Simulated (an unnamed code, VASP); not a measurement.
# Au2SiO3: results and run times by method

The system is a crystal of composition Au2SiO3. A relaxation of cell and atoms at the r²SCAN+rVV10 level (6 atoms, 6×6×8 k mesh) finished in 14 s in the unnamed code, on 2 threads of an AMD EPYC 9R45 (Zen 5).

Starting cell: 6 atoms, space group P6/mmm, edges of 5.393, 5.393 and 3.175 Å, angles of 90°, 90° and 120°, 13.33 Å³ per atom. Relaxation of cell and atoms, run with the unnamed code. Settings: plane waves to 500 eV with PAW; a 6×6×8 k mesh; no spin polarisation. r²SCAN+rVV10 took 14 s on 2 threads of an AMD EPYC 9R45 (Zen 5). Result: relaxed volume 13.51 Å³/atom, no gap.

The cell is the same as at the start above. Single point with forces and stress, computed with VASP 6.6.1. Settings: plane waves to 600 eV with PAW (Au, O, Si); a 6×6×6 k mesh; no spin polarisation; PBEsol. Result: no gap, pressure −0.1 GPa.

The r²SCAN+rVV10 run was launched with `dft run input.yaml --threads 2 --pin off --max-ram 2211MiB --backend cpu --events-out ev --progress --plain --runs-dir out`.

Each time is the wall time of a single run on a host shared with other jobs, which makes it rough. The times of the unnamed code are those of a development build of December 2026. The results hold for the settings shown, and need not be converged.
